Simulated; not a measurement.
How long does CCSD(T) take for C2H10N2Si?

C2H10N2Si (SMILES NCC[SiH2]N) has 15 atoms, and is taken here as neutral and with spin multiplicity 1. A run at the CCSD(T)/def2-TZVPP level (306 basis functions) finished in 18 min, on 4 threads of an Arm Neoverse V1.

Neighbour distances include: Si–N 1.72 Å, Si–C 1.88 Å, C–N 1.46 Å, C–C 1.52 Å. Single points, run with an electronic-structure code. Hardware for each run: 4 threads of an Arm Neoverse V1.

Method     Basis                       Energy (hartree)  Correlation energy (hartree)  HOMO–LUMO gap (eV)  Dipole (D)  Wall time  Notes
PBE-D4     def2-TZVPP (306 functions)  −480.94559        –                             5.06                2.48        3.4 s      also forces
r²SCAN-D4  def2-TZVPP (306 functions)  −481.20268        –                             5.96                2.51        6.5 s      also forces
PBE0-D4    def2-TZVPP (306 functions)  −480.99937        –                             7.37                –           4.0 s
ωB97M-V    def2-TZVPP (306 functions)  −481.22250        –                             11.22               2.52        16 s       also forces
ωB97X-V    def2-TZVPP (306 functions)  −481.24003        –                             11.73               –           11 s
B2PLYP     def2-TZVPP (306 functions)  −481.05335        –                             –                   –           8.0 s      9 frozen orbitals
MP2        def2-QZVPP (598 functions)  −480.49748        −0.97278                      –                   –           42 s       9 frozen orbitals
CCSD(T)    def2-TZVPP (306 functions)  −480.50611        −1.00029                      –                   –           18 min     9 frozen orbitals

With matching settings and hardware, r²SCAN-D4/def2-TZVPP took about 1.9 times as long as PBE-D4/def2-TZVPP, and ωB97M-V/def2-TZVPP about 4.5 times. No ratio to PBE-D4/def2-TZVPP is drawn for the other higher levels, since the runs differ in settings.

The CCSD(T)/def2-TZVPP run was launched with:
    dft run in.yaml --threads 4 --pin off --events-out ev --progress --plain --max-ram 10444MiB

Each time is the wall time of a single run on a host shared with other jobs, which makes it rough. The times of the program are those of a development build of December 2026. Unless noted, its times include a search for a lower state from other starts. Results belong to these settings; their convergence is not shown here.
